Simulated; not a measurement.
# Timings for NbCd15Si16P32: PBEsol and HSE06

The system is a supercell of composition NbCd15Si16P32 with a charge of +2 per cell. A run at the HSE06 level (64 atoms, 1×1×1 shifted k mesh) needed 67 s, on one NVIDIA GB300 GPU and 8 threads of an Arm Neoverse V2. Every run below took under five minutes.

Cell: 64 atoms, edges of 11.289, 11.289 and 10.501 Å, angles of 90°, 20.91 Å³ per atom. Single point with forces, populations and analysis of states, run with an electronic-structure code. Settings: plane waves to 420 eV with PAW; a 1×1×1 shifted k mesh; spin-polarised; symmetry off. HSE06 took 67 s on one NVIDIA GB300 GPU and 8 threads of an Arm Neoverse V2. Result: largest force 0.303 eV/Å.

At one k point in this cell, the results of HSE06 may be off.

Starting cell: 64 atoms, edges of 11.289, 11.289 and 10.501 Å, angles of 90°, 20.91 Å³ per atom. Its atoms' positions may differ from those above. Relaxation of the atoms, computed with an electronic-structure code. Further output: populations. Settings: plane waves to 420 eV with PAW; a 1×1×1 shifted k mesh; spin-polarised; symmetry off. PBEsol took 11 s on one NVIDIA GB300 GPU and 8 threads of an Arm Neoverse V2. Result: gap 0.25 eV, net moment 1.00 μB.

The HSE06 run was launched with `dft run in.yaml --threads 8 --pin off --max-ram 118750MiB --runs-dir r --events-out ev --progress --plain --backend cuda --devices 0,`.

Each time is the wall time of a single run on a host shared with other jobs, which makes it rough. Other jobs may have used the GPU too. The times of the program are those of a development build of December 2026. With spin, its times can include a search for a lower state. Gaps lie between the cell's highest filled and lowest empty level on the k mesh. The results hold for the settings shown, and need not be converged.
